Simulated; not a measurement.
Timings for C6H6N2O2Si: PBE, MP2 and more

C6H6N2O2Si has 17 atoms, and is taken here as neutral and with spin multiplicity 1. A run at the MP2/def2-SVP level (188 basis functions) took 2.3 s, on 4 threads of an Intel Xeon 6975P-C (Granite Rapids), building on an earlier run.

Neighbour distances include: Si–N 1.72 Å, Si–C 1.86 Å, C–O 1.17 Å, C–N 1.20 Å. Single points, computed with an electronic-structure code. Settings: no search from other starts. Each one ran with 4 threads of an Intel Xeon 6975P-C (Granite Rapids).

Method     Basis                      Energy (hartree)  Correlation energy (hartree)  HOMO–LUMO gap (eV)  Wall time  Notes
PBE-D4     def2-TZVP (383 functions)  −781.26774        –                             4.81                3.0 s      started from an earlier run
r²SCAN-D4  def2-TZVP (383 functions)  −781.68787        –                             5.23                5.5 s      started from an earlier run
HF         6-31G (115 functions)      −778.03368        –                             13.48               0.65 s
B3LYP-D4   def2-TZVP (383 functions)  −782.02471        –                             6.49                5.5 s      started from an earlier run
PBE0-D4    def2-TZVP (383 functions)  −781.29556        –                             6.94                6.0 s      started from an earlier run
MP2        def2-SVP (188 functions)   −779.39754        −1.52185                      –                   2.3 s      15 frozen orbitals; started from an earlier run

No ratio to PBE-D4/def2-TZVP is drawn for the higher levels, because of different settings or a start from an earlier run.

The MP2/def2-SVP run was launched with:
    dft run in.yaml --threads 4 --pin off --events-out ev --progress --plain --max-ram 6963MiB

Each time is the wall time of a single run on a host shared with other jobs, which makes it rough. The program was a development build of December 2026, and later builds may differ in speed. The results hold for the settings shown, and need not be converged.
